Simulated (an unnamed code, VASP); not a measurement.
# What PBE and B3LYP cost for TiS2

The system is a crystal of composition TiS2. A run at the B3LYP level (3 atoms, 5×5×3 k mesh) finished in 2.5 min in the unnamed code, on 2 threads of an Intel Xeon Platinum 8375C (Ice Lake).

Cell: 3 atoms, space group P-3m1, edges of 3.412, 3.412 and 5.695 Å, angles of 90°, 90° and 120°, 19.14 Å³ per atom. Single points with forces and stress, run with the unnamed code. Settings: no spin polarisation.

| Method | Basis | k mesh | Gap (eV) | Pressure (GPa) | Largest force (eV/Å) | Wall time | Hardware | Notes |
| --- | --- | --- | --- | --- | --- | --- | --- | --- |
| PBE | all-electron LAPW | 5×5×3 | none | 0.6 | 0.118 | 1.9 s | 2 threads, Arm Neoverse V2 |  |
| r²SCAN-D3(BJ) | PAW, 500 eV | 6×6×4 | 0.08 | −1.6 | 0.315 | 2.4 s | 2 threads, Intel Xeon Platinum 8375C (Ice Lake) |  |
| HF | PAW, 420 eV | 5×5×3 | 6.93 | 6.7 | 0.726 | 1.8 min | 2 threads, Intel Xeon Platinum 8488C (Sapphire Rapids) | also bands on a path |
| B3LYP | PAW, 420 eV | 5×5×3 | 1.06 | 3.0 | 0.377 | 2.5 min | 2 threads, Intel Xeon Platinum 8375C (Ice Lake) | also bands on a path and fields on a grid |
| PBE0 | PAW, 420 eV | 5×5×3 | 1.31 | −1.1 | 0.537 | 1.7 min | 2 threads, Intel Xeon Platinum 8488C (Sapphire Rapids) | also bands on a path |
| PBE0 | PAW, 420 eV | 6×6×4 | 1.20 | −1.3 | 0.528 | 25 s | 1 × NVIDIA H100 + 2 threads, AMD EPYC 7R13 (Zen 3) | also fields on a grid |
| PBEsol0 | PAW, 420 eV | 5×5×3 | 1.24 | −3.8 | 0.640 | 1.7 min | 2 threads, Intel Xeon Platinum 8488C (Sapphire Rapids) | also bands on a path |

On like hardware and at like settings, PBE0 (CPU) took about as long as HF. No ratio to HF is drawn for B3LYP or PBE0 (GPU), since the runs differ in hardware and settings.

The starting cell is the same as above. Relaxations of cell and atoms, computed with VASP 6.6.1. Settings: plane waves to 600 eV with PAW (S, Ti_sv); a 12×12×7 k mesh; no spin polarisation. Each run used 1 MPI rank on an Intel Xeon 6975P-C (Granite Rapids).

| Method | Relaxed volume (Å³/atom) | Gap (eV) |
| --- | --- | --- |
| PBE | 21.79 | none |
| r²SCAN | 20.25 | 0.26 |

The cell relaxes to 20.25 Å³ per atom with r²SCAN, against 21.79 with PBE.

The B3LYP run was launched with `dft run input.yaml --threads 2 --pin off --max-ram 5632MiB --backend cpu --events-out ev --progress --plain --runs-dir out`.

Each time is the wall time of a single run on a host shared with other jobs, which makes it rough. Other jobs may have used the GPU too. The times of the unnamed code are those of a development build of December 2026. Gaps are read on the k mesh, which can miss the band edges. The results hold for the settings shown, and need not be converged.
